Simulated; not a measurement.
# The cost of calculations on CH6B3N5

CH6B3N5 (SMILES N#CB1NBNB(N)N1) has 15 atoms, and is taken here as neutral and with spin multiplicity 1. A run at the CCSD(T)/def2-SVP level (156 basis functions) needed 4.2 min, on 2 threads of an AMD EPYC (Zen 3). Every run below took under five minutes.

Neighbour distances include: C–N 1.16 Å, B–N 1.41 to 1.45 Å, B–C 1.56 Å, N–H 1.01 Å. Single points, run with an electronic-structure code. Hardware for each run: 2 threads of an AMD EPYC (Zen 3).
- PBE0 (def2-SVPD, 228 functions; also forces): 27 s; energy −389.61557 hartree, HOMO–LUMO gap 6.61 eV, dipole 5.25 D
- MP2 (def2-TZVPP, 363 functions; 9 frozen orbitals): 70 s; energy −389.57797 hartree, correlation energy −1.43321 hartree
- CCSD(T) (def2-SVP, 156 functions; 9 frozen orbitals): 4.2 min; energy −388.96338 hartree, correlation energy −1.25996 hartree

No ratio to PBE0/def2-SVPD is drawn for MP2/def2-TZVPP or CCSD(T)/def2-SVP, since the runs differ in settings.

Another geometry was used too. Neighbour distances include: C–N 1.15 Å, B–N 1.41 to 1.44 Å, B–C 1.54 Å, N–H 1.00 to 1.01 Å. Single point, computed with an electronic-structure code. Settings: def2-SVP (156 functions); no search from other starts. r²SCAN-D4 took 7.5 s on 2 threads of an AMD EPYC (Zen 3). Result: energy −389.82322 hartree, HOMO–LUMO gap 4.81 eV.

The CCSD(T)/def2-SVP run was launched with `dft run input.yaml --threads 2 --pin off --max-ram 5220MiB --events-out events.jsonl --progress --plain --runs-dir runs`.

Times are wall-clock times, each measured once on a host shared with other jobs, which makes it rough. The times of the program are those of a development build of December 2026. Unless noted, its times include a search for a lower state from other starts. Results belong to these settings; their convergence is not shown here.
